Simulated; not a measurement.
# C5H5FN2Si: results and run times by method

C5H5FN2Si (SMILES C#Cc1nccn1[SiH2]F) has 14 atoms, and is taken here as neutral and with spin multiplicity 1. A run at the CCSD(T)/def2-SVP level (155 basis functions) finished in 53 s, on 4 threads of an Arm Neoverse V1. Every run below took under a minute.

Neighbour distances include: Si–F 1.62 Å, Si–N 1.77 Å, C–N 1.32 to 1.40 Å, C–C 1.22 to 1.42 Å. Single points, run with an electronic-structure code. Hardware for each run: 4 threads of an Arm Neoverse V1.

| Method | Basis | Energy (hartree) | Correlation energy (hartree) | Wall time | Notes |
| --- | --- | --- | --- | --- | --- |
| MP2 | def2-TZVPP (360 functions) | −691.23987 | −1.53749 | 14 s | 13 frozen orbitals |
| CCSD(T) | def2-SVP (155 functions) | −690.45616 | −1.32905 | 53 s | 13 frozen orbitals |

No ratio is drawn from the two times, since the runs differ in settings.

Another geometry was used too. Neighbour distances include: Si–F 1.60 Å, Si–N 1.74 Å, C–N 1.31 to 1.38 Å, C–C 1.20 to 1.40 Å. Single point, run with an electronic-structure code. Settings: def2-SVP (155 functions); no search from other starts. r²SCAN-D4 took 2.5 s on 4 threads of an Arm Neoverse V1. Result: energy −691.74786 hartree.

The CCSD(T)/def2-SVP run was launched with `dft run input.yaml --threads 4 --pin off --max-ram 7830MiB --events-out events.jsonl --progress --plain --runs-dir runs`.

Times are wall-clock times, each measured once on a shared host, where other jobs can slow it. The program was a development build of December 2026, and later builds may differ in speed. Unless noted, its times include a search for a lower state from other starts. The results hold for the settings shown, and need not be converged.
